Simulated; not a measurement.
The cost of calculations on C2N2Se

C2N2Se has 5 atoms, and is taken here with a charge of +1 and with spin multiplicity 2. A run at the PBE0-D4/def2-TZVP level (172 basis functions) took 3.5 s, on 4 threads of an Arm Neoverse V1, building on an earlier run. Every run below took under ten seconds.

Neighbour distances: C–Se 1.84 Å, C–N 1.16 Å. Single points, computed with an electronic-structure code. Settings: def2-TZVP (172 functions); unrestricted; no search from other starts; started from an earlier run. Hardware for each run: 4 threads of an Arm Neoverse V1.

Method     Energy (hartree)  Wall time
PBE-D4     −2586.31919       2.3 s
r²SCAN-D4  −2586.76437       5.5 s
PBE0-D4    −2586.37311       3.5 s

No ratio to PBE-D4 is drawn for r²SCAN-D4 or PBE0-D4, because of a start from an earlier run.

The PBE0-D4 run was launched with:
    dft run in.yaml --threads 4 --pin off --events-out ev --progress --plain --max-ram 3916MiB

Each time is the wall time of a single run on a shared host, where other jobs can slow it. The times of the program are those of a development build of December 2026. The results hold for the settings shown, and need not be converged.
